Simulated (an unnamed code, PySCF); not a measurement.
# C2H7GeNO: results and run times by method

C2H7GeNO (SMILES O=CN[CH2][GeH3]) has 12 atoms, and is taken here as neutral and with spin multiplicity 1. An NMR calculation at the PBE0/pcSseg-1 level (144 basis functions) finished in PySCF, on 1 thread of an Arm Neoverse N1.

Neighbour distances include: Ge–C 1.97 Å, C–O 1.20 Å, C–N 1.34 to 1.45 Å, Ge–H 1.49 to 1.50 Å. Single points, run with the unnamed code. Each run used 2 threads of an Intel Xeon at 2.7 GHz.
- r²SCAN-D4 (def2-SVP, 123 functions; no search from other starts): 2.0 s; energy −2286.85505 hartree
- HF (STO-3G, 45 functions): 0.39 s; energy −2258.20606 hartree

No ratio is drawn from the two times, since the runs differ in settings.

Another geometry was used too. Neighbour distances include: Ge–C 2.00 Å, C–O 1.21 Å, C–N 1.33 to 1.44 Å, Ge–H 1.49 to 1.52 Å. NMR calculation with field gradients, run with PySCF 2.14.0 (with in-house routines). Settings: pcSseg-1 (144 functions); density fitting; PBE0. Result: mean C shielding 92.2 ppm, mean H shielding 27.32 ppm, HOMO–LUMO gap 8.08 eV.

The r²SCAN-D4/def2-SVP run was launched with `dft run input.yaml --threads 2 --pin off --max-ram 4350MiB --events-out events.jsonl --progress --plain --runs-dir runs`.

Times are wall-clock times, each measured once on a host shared with other jobs, which makes it rough. The times of the unnamed code are those of a development build of December 2026. Unless noted, its times include a search for a lower state from other starts. The results hold for the settings shown, and need not be converged.
